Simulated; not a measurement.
Timings for C4H6MoN2O4: PBE, B2PLYP and more

C4H6MoN2O4 has 17 atoms, and is taken here with a charge of +1 and with spin multiplicity 2. A run at the B2PLYP/def2-TZVP level (386 basis functions) took 15 s, on one NVIDIA H100 GPU and 2 threads of an AMD EPYC 7R13 (Zen 3), building on an earlier run. Every run below took under a minute.

Neighbour distances: Mo–N 2.35 Å, Mo–C 1.96 to 2.03 Å, C–O 1.17 Å, N–H 1.03 Å. Single points, computed with an electronic-structure code. Settings: def2-TZVP (386 functions); unrestricted; no search from other starts; core potential. Hardware for each run: one NVIDIA H100 GPU and 2 threads of an AMD EPYC 7R13 (Zen 3).

Method      Energy (hartree)  Wall time  Notes
PBE-D4      −634.22963        12 s       started from an earlier run
r²SCAN-D4   −634.54949        12 s       started from an earlier run
LC-ωPBE     −634.39690        16 s       started from an earlier run
PBE0-D4     −634.15250        27 s
r²SCANh-D4  −634.48029        17 s       started from an earlier run
B2PLYP      −634.28669        15 s       10 frozen orbitals; started from an earlier run

No ratio to PBE-D4 is drawn for the higher levels, because of different settings or a start from an earlier run.

The B2PLYP run was launched with:
    dft run in.yaml --threads 2 --pin off --events-out ev --progress --plain --max-ram 32768MiB --backend cuda --devices 0, --max-vram 18GiB

Times are wall-clock times, each measured once on a host shared with other jobs, which makes it rough. Other jobs may have used the GPU too. The program was a development build of December 2026, and later builds may differ in speed. Results belong to these settings; their convergence is not shown here.
